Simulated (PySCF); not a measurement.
# The cost of calculations on C8H14N2

C8H14N2 (SMILES C=CN=C(C)C(=C)N(C)C) has 24 atoms, and is taken here as neutral and with spin multiplicity 1. A run at the PBE0/6-31G* level (168 basis functions) needed 16 s in PySCF, on 1 thread of an Arm Neoverse V1.

Neighbour distances: C–N 1.27 to 1.45 Å, C–C 1.33 to 1.51 Å, C–H 1.07 to 1.10 Å. NMR calculation, run with PySCF 2.14.0 (with in-house routines). Settings: 6-31G* (168 functions); density fitting. WP04 took 32 s on 1 thread of an Arm Neoverse V1. Result: mean C shielding 96.3 ppm, mean H shielding 29.49 ppm, HOMO–LUMO gap 3.99 eV.

The geometry is the same as above. Single point, computed with PySCF 2.14.0 (with in-house routines). Settings: 6-31G* (168 functions); density fitting. PBE0 took 16 s on 1 thread of an Arm Neoverse V1. Result: energy −422.19057 hartree, HOMO–LUMO gap 4.95 eV, dipole 2.55 D.

Times are wall-clock times, each measured once on a shared host, where other jobs can slow it. Results belong to these settings; their convergence is not shown here.
